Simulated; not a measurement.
# BSi3H9: results and run times by method

BSi3H9 (SMILES B[SiH]([SiH3])[SiH3]) has 13 atoms, and is taken here as neutral and with spin multiplicity 3, which need not be its ground state. A run at the PBE0/def2-TZVPD level (247 basis functions) needed 32 s, on 2 threads of an Arm Neoverse V1.

Neighbour distances: Si–Si 2.35 Å, B–Si 1.99 Å, Si–H 1.50 Å, B–H 1.21 Å. Single point, computed with an electronic-structure code. Settings: def2-TZVPD (247 functions); unrestricted. PBE0 took 32 s on 2 threads of an Arm Neoverse V1. Result: energy −898.19569 hartree.

Another geometry was used too. Neighbour distances: Si–Si 2.34 Å, B–Si 1.94 Å, Si–H 1.46 to 1.49 Å, B–H 1.17 Å. Single point, run with an electronic-structure code. Settings: def2-SVP (113 functions); unrestricted; no search from other starts. r²SCAN-D4 took 5.4 s on 2 threads of an Arm Neoverse V1. Result: energy −898.16913 hartree.

The PBE0/def2-TZVPD run was launched with `dft run input.yaml --threads 2 --pin off --max-ram 5220MiB --events-out events.jsonl --progress --plain --runs-dir runs`.

Each time is the wall time of a single run on a host shared with other jobs, which makes it rough. The program was a development build of December 2026, and later builds may differ in speed. Unless noted, its times include a search for a lower state from other starts. Results belong to these settings; their convergence is not shown here.
